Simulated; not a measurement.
How long does CCSD(T) take for CH5InO3?

CH5InO3 (SMILES C[O][In]([OH])[OH]) has 10 atoms, and is taken here as neutral and with spin multiplicity 1. A run at the CCSD(T)/def2-TZVPP level (244 basis functions) finished in 60 s, on 4 threads of an Intel Xeon 6975P-C (Granite Rapids). Every run below took under five minutes.

Neighbour distances: In–O 1.96 to 1.98 Å, C–O 1.40 Å, O–H 0.96 Å, C–H 1.09 to 1.10 Å. Single points, computed with an electronic-structure code. Settings: core potential. Each run used 4 threads of an Intel Xeon 6975P-C (Granite Rapids).

Method      Basis                       Energy (hartree)  Correlation energy (hartree)  HOMO–LUMO gap (eV)  Dipole (D)  Wall time  Notes
LDA         def2-TZVPP (244 functions)  −454.75862        –                             3.34                –           0.85 s
BLYP-D4     def2-TZVPP (244 functions)  −456.98796        –                             3.40                –           1.2 s
B97M-V      def2-TZVPP (244 functions)  −457.00021        –                             3.97                –           3.9 s
r²SCAN-D4   def2-TZVPP (244 functions)  −457.00884        –                             4.03                1.92        2.1 s      also forces
HSE06-D4    def2-TZVPP (244 functions)  −456.76822        –                             5.18                –           1.9 s
PBE0-D4     def2-TZVPP (244 functions)  −456.78217        –                             5.96                –           1.6 s
r²SCANh-D4  def2-TZVPP (244 functions)  −456.97640        –                             4.95                –           2.3 s
B2PLYP      def2-TZVPP (244 functions)  −456.67842        –                             –                   –           3.2 s      8 frozen orbitals
MP2         def2-QZVPP (460 functions)  −456.18503        −1.45059                      –                   –           11 s       8 frozen orbitals
RPA@PBE     def2-TZVPP (244 functions)  −456.43619        −1.79762                      –                   –           3.9 s      8 frozen orbitals
CCSD(T)     def2-TZVPP (244 functions)  −455.95783        −1.23868                      –                   –           60 s       8 frozen orbitals

With matching settings and hardware, B2PLYP/def2-TZVPP took about 2.6 times as long as BLYP-D4/def2-TZVPP, RPA@PBE/def2-TZVPP about 3.3 times and CCSD(T)/def2-TZVPP about 50 times. No ratio to BLYP-D4/def2-TZVPP is drawn for r²SCAN-D4/def2-TZVPP or MP2/def2-QZVPP, since the runs differ in settings.

Another geometry was used too. Neighbour distances: In–O 1.97 Å, C–O 1.41 Å, O–H 0.96 Å, C–H 1.09 to 1.10 Å. Single points, computed with an electronic-structure code. Settings: core potential.

Method   Basis                       Energy (hartree)  Correlation energy (hartree)  HOMO–LUMO gap (eV)  Dipole (D)  Wall time  Hardware                                            Notes
PBE-D4   def2-TZVPP (244 functions)  −456.78878        –                             3.42                0.28        3.4 s      2 threads, AMD EPYC 7R13 (Zen 3)                    also forces
MP2      def2-QZVPP (460 functions)  −456.18637        −1.45021                      –                   –           4.1 s      1 × NVIDIA H100 + 2 threads, AMD EPYC 7R13 (Zen 3)  8 frozen orbitals
CCSD(T)  def2-TZVPP (244 functions)  −455.95915        −1.23826                      –                   –           7.0 s      1 × NVIDIA H100 + 2 threads, AMD EPYC 7R13 (Zen 3)  8 frozen orbitals

No ratio to PBE-D4/def2-TZVPP is drawn for MP2/def2-QZVPP or CCSD(T)/def2-TZVPP, since the runs differ in hardware and settings.

Neighbour distances at the start: In–O 1.94 to 1.99 Å, C–O 1.41 Å, O–H 0.96 Å, C–H 1.09 Å. Geometry optimisation, computed with an electronic-structure code. Settings: def2-TZVP (204 functions); core potential. PBE0-D4 took 42 s on one NVIDIA H100 GPU and 2 threads of an AMD EPYC 7R13 (Zen 3). Result: energy −456.77903 hartree, dipole 0.31 D.

The CCSD(T)/def2-TZVPP (CPU) run was launched with:
    dft run in.yaml --threads 4 --pin off --events-out ev --progress --plain --max-ram 10444MiB

Times are wall-clock times, each measured once on a host shared with other jobs, which makes it rough. Other jobs may have used the GPU too. The program was a development build of December 2026, and later builds may differ in speed. Unless noted, its times include a search for a lower state from other starts. The results hold for the settings shown, and need not be converged.
